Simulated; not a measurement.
# Timings for Sn2Cl6: PBE, CCSD(T) and more

Sn2Cl6 has 8 atoms, and is taken here as neutral and with spin multiplicity 1. A run at the CCSD(T)/def2-SVP level (160 basis functions) finished in 67 s, on 4 threads of an Arm Neoverse V1, building on an earlier run. Every run below took under five minutes.

Neighbour distances: Sn–Cl 2.39 to 2.88 Å, Cl–Cl 2.25 to 2.50 Å. Single points, run with an electronic-structure code. Settings: no search from other starts. Each run used 4 threads of an Arm Neoverse V1.

| Method | Basis | Energy (hartree) | Correlation energy (hartree) | HOMO–LUMO gap (eV) | Dipole (D) | Wall time | Notes |
| --- | --- | --- | --- | --- | --- | --- | --- |
| PBE-D4 | def2-TZVP (322 functions) | −3189.02498 | – | 1.84 | 3.26 | 8.0 s | core potential; started from an earlier run; also forces |
| r²SCAN-D4 | def2-TZVP (322 functions) | −3190.10527 | – | 2.05 | – | 16 s | core potential; started from an earlier run |
| HF | STO-3G (108 functions) | −14654.28073 | – | 7.08 | – | 2.1 s |  |
| LC-ωPBE | def2-TZVP (322 functions) | −3189.36957 | – | 7.80 | – | 11 s | core potential; started from an earlier run |
| PBE0-D4 | def2-TZVP (322 functions) | −3189.23003 | – | 3.55 | – | 19 s | core potential; started from an earlier run |
| ωB97M-V | def2-TZVP (322 functions) | −3189.88206 | – | 7.39 | – | 40 s | core potential; started from an earlier run |
| PBE-QIDH | def2-TZVP (322 functions) | −3188.29436 | – | – | – | 26 s | 38 frozen orbitals; core potential; started from an earlier run |
| MP2 | def2-TZVP (322 functions) | −3185.71752 | −1.77074 | – | – | 19 s | 38 frozen orbitals; core potential; started from an earlier run |
| CCSD(T) | def2-SVP (160 functions) | −3184.10354 | −1.10880 | – | – | 67 s | 38 frozen orbitals; core potential; started from an earlier run |

No ratio to PBE-D4/def2-TZVP is drawn for the higher levels, since the runs differ in settings.

The CCSD(T)/def2-SVP run was launched with `dft run in.yaml --threads 4 --pin off --events-out ev --progress --plain --max-ram 4787MiB`.

Times are wall-clock times, each measured once on a shared host, where other jobs can slow it. The times of the program are those of a development build of December 2026. Results belong to these settings; their convergence is not shown here.
